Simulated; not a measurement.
# What HF and r²SCAN cost for Ge2SiH6

Ge2SiH6 (SMILES [SiH3][Ge][GeH3]) has 9 atoms, and is taken here as neutral and with spin multiplicity 3, which need not be its ground state. A run at the r²SCAN-D4/def2-SVP level (112 basis functions) took 2.0 s, on 2 threads of an Intel Xeon 6975P-C (Granite Rapids).

Neighbour distances: Ge–Ge 2.44 Å, Ge–Si 2.38 Å, Ge–H 1.51 to 1.52 Å, Si–H 1.46 to 1.47 Å. Single points, run with an electronic-structure code. Settings: unrestricted. Hardware for each run: 2 threads of an Intel Xeon 6975P-C (Granite Rapids).

| Method | Basis | Energy (hartree) | Wall time | Notes |
| --- | --- | --- | --- | --- |
| r²SCAN-D4 | def2-SVP (112 functions) | −4446.38865 | 2.0 s | no search from other starts |
| HF | STO-3G (51 functions) | −4392.58050 | 0.34 s |  |

No cost ratio is given, since the runs differ in settings.

The r²SCAN-D4/def2-SVP run was launched with `dft run input.yaml --threads 2 --pin off --max-ram 4350MiB --events-out events.jsonl --progress --plain --runs-dir runs`.

Times are wall-clock times, each measured once on a shared host, where other jobs can slow it. The program was a development build of December 2026, and later builds may differ in speed. Unless noted, its times include a search for a lower state from other starts. Results belong to these settings; their convergence is not shown here.
